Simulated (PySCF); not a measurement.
# How long does PBE0 take for C7H8?

C7H8 (SMILES C=C(C)C1=CC1=C) has 15 atoms, and is taken here as neutral and with spin multiplicity 1. An NMR calculation at the PBE0/pcSseg-1 level (159 basis functions) took 19 s in PySCF, on 1 thread of an Arm Neoverse V1.

Neighbour distances: C–C 1.31 to 1.50 Å, C–H 1.06 to 1.09 Å. NMR calculations, run with PySCF 2.14.0 (with in-house routines). Settings: density fitting. Each one ran with 1 thread of an Arm Neoverse V1.
- HCTH407 (6-31G*, 114 functions; also field gradients): 22 s; mean C shielding 95.6 ppm, mean H shielding 28.42 ppm, HOMO–LUMO gap 2.57 eV
- B97-2 (3-21G, 79 functions): 5.7 s; mean C shielding 114.4 ppm, mean H shielding 28.99 ppm, HOMO–LUMO gap 4.26 eV
- PBE0 (pcSseg-1, 159 functions; also field gradients and a triplet excitation): 19 s; mean C shielding 77.1 ppm, mean H shielding 27.40 ppm, HOMO–LUMO gap 4.43 eV

No ratio to HCTH407/6-31G* is drawn for B97-2/3-21G or PBE0/pcSseg-1, since the runs differ in settings.

Each time is the wall time of a single run on a host shared with other jobs, which makes it rough. The results hold for the settings shown, and need not be converged.
